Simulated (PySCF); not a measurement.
# Timings for CH3BrClIn: BP86, MP2 and more

CH3BrClIn (SMILES [CH3][In]([Cl])[Br]) has 7 atoms, and is taken here as neutral and with spin multiplicity 1. A run at the MP2/def2-SVPD level (144 basis functions) finished in 3.0 min in PySCF, on 1 thread of an Intel Xeon at 2.5 GHz (Skylake/Cascade Lake). Every run below took under five minutes.

Neighbour distances: In–Br 2.46 Å, In–Cl 2.33 Å, In–C 2.13 Å, C–H 1.09 Å. Single points with forces, computed with PySCF 2.14.0. Hardware for each run: 1 thread of an Intel Xeon at 2.5 GHz (Skylake/Cascade Lake).
- BP86 (STO-3G, 62 functions): 35 s; energy −8726.26076 hartree, HOMO–LUMO gap 4.11 eV, dipole 2.70 D
- HF (STO-3G, 62 functions): 17 s; energy −8721.46579 hartree, HOMO–LUMO gap 13.06 eV, dipole 3.33 D
- B3LYP (STO-3G, 62 functions): 40 s; energy −8725.63161 hartree, HOMO–LUMO gap 5.90 eV, dipole 2.83 D
- PBE0 (def2-SVP, 105 functions; core potential): 86 s; energy −3263.52246 hartree, HOMO–LUMO gap 6.58 eV, dipole 3.48 D
- MP2 (def2-SVPD, 144 functions; 19 frozen orbitals; core potential): 3.0 min; energy −3261.00045 hartree, correlation energy −0.62158 hartree

With matching settings and hardware, B3LYP/STO-3G took about 1.1 times as long as BP86/STO-3G. No ratio to BP86/STO-3G is drawn for PBE0/def2-SVP or MP2/def2-SVPD, since the runs differ in settings.

The MP2/def2-SVPD run was launched with `OMP_NUM_THREADS=1 python job.py`.

Each time is the wall time of a single run on a shared host, where other jobs can slow it. Results belong to these settings; their convergence is not shown here.
